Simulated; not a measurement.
# How long does CCSD(T) take for C4H9N3Si?

C4H9N3Si (SMILES C[SiH](C)n1ccnn1) has 17 atoms, and is taken here as neutral and with spin multiplicity 1. A run at the CCSD(T)/def2-SVP level (161 basis functions) needed 58 s, on 4 threads of an Arm Neoverse V1. Every run below took under a minute.

Neighbour distances include: Si–N 1.81 Å, Si–C 1.86 Å, N–N 1.29 to 1.34 Å, C–N 1.36 Å. Single points, computed with an electronic-structure code. Each run used 4 threads of an Arm Neoverse V1.

| Method | Basis | Energy (hartree) | Correlation energy (hartree) | Wall time | Notes |
| --- | --- | --- | --- | --- | --- |
| MP2 | def2-TZVPP (385 functions) | −610.52192 | −1.39920 | 14 s | 12 frozen orbitals |
| CCSD(T) | def2-SVP (161 functions) | −609.89514 | −1.24248 | 58 s | 12 frozen orbitals |

No cost ratio is given, since the runs differ in settings.

Another geometry was used too. Neighbour distances include: Si–N 1.77 Å, Si–C 1.90 Å, N–N 1.27 to 1.34 Å, C–N 1.35 Å. Single point, computed with an electronic-structure code. Settings: def2-SVP (161 functions); no search from other starts. r²SCAN-D4 took 2.5 s on 4 threads of an Arm Neoverse V1. Result: energy −611.05541 hartree.

The CCSD(T)/def2-SVP run was launched with `dft run input.yaml --threads 4 --pin off --max-ram 7830MiB --events-out events.jsonl --progress --plain --runs-dir runs`.

Times are wall-clock times, each measured once on a host shared with other jobs, which makes it rough. The times of the program are those of a development build of December 2026. Unless noted, its times include a search for a lower state from other starts. The results hold for the settings shown, and need not be converged.
